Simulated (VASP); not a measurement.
# Timings for Mg32ZnO32: PBEsol and HSE06

The system is a supercell of composition Mg32ZnO32. A run at the HSE06 level (65 atoms, 1×1×1 shifted k mesh) finished in 68 min in VASP, on one NVIDIA H100 GPU and 1 MPI rank on an AMD EPYC 7R13 (Zen 3).

Cell: 65 atoms, edges of 8.429 Å, angles of 90°, 9.21 Å³ per atom. Single points with forces and stress, computed with VASP 6.6.1. Settings: plane waves to 520 eV with PAW (Mg, O, Zn); a 1×1×1 shifted k mesh; no spin polarisation; symmetry off.
- PBEsol: 19 min with 1 MPI rank on an AMD EPYC 7R13 (Zen 3); gap 1.79 eV, pressure 8.8 GPa, largest force 0.032 eV/Å
- HSE06 (PRECFOCK = Fast): 68 min on one NVIDIA H100 GPU and 1 MPI rank on an AMD EPYC 7R13 (Zen 3); gap 2.75 eV, pressure 7.8 GPa, largest force 0.292 eV/Å

No cost ratio is given, since the runs differ in hardware. The gap is 0.96 eV wider with HSE06 than with PBEsol. The time of HSE06 includes a first step with PBE, which took 2.8 min.

Each step of the HSE06 run was launched with `mpirun -np 1 vasp_std > vasp.out`.

Times are wall-clock times, each measured once on a host shared with other jobs, which makes it rough. Other jobs may have used the GPU too. Gaps lie between the cell's highest filled and lowest empty level on the k mesh. The 1×1×1 mesh is coarse, and a denser one would cost more. Results belong to these settings; their convergence is not shown here.
